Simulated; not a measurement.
# C2H8OSiZn at 2 levels of theory: results, times and hardware

C2H8OSiZn has 13 atoms, and is taken here as neutral and with spin multiplicity 1. A run at the r²SCAN-D4/def2-SVP level (131 basis functions) took 3.3 s, on 2 threads of an Arm Neoverse V1. Every run below took under ten seconds.

Neighbour distances include: Si–O 1.65 Å, Si–C 1.90 Å, Si–H 1.46 Å, O–H 0.96 Å. No bond of normal length joins C2H8OSi and Zn, which come within 2.55 Å. Single points, run with an electronic-structure code. Hardware for each run: 2 threads of an Arm Neoverse V1.

| Method | Basis | Energy (hartree) | Wall time | Notes |
| --- | --- | --- | --- | --- |
| r²SCAN-D4 | def2-SVP (131 functions) | −2224.58572 | 3.3 s | no search from other starts |
| HF | STO-3G (50 functions) | −2196.16018 | 2.6 s |  |

No ratio is drawn from the two times, since the runs differ in settings.

The r²SCAN-D4/def2-SVP run was launched with `dft run input.yaml --threads 2 --pin off --max-ram 4350MiB --events-out events.jsonl --progress --plain --runs-dir runs`.

Each time is the wall time of a single run on a host shared with other jobs, which makes it rough. The program was a development build of December 2026, and later builds may differ in speed. Unless noted, its times include a search for a lower state from other starts. Results belong to these settings; their convergence is not shown here.
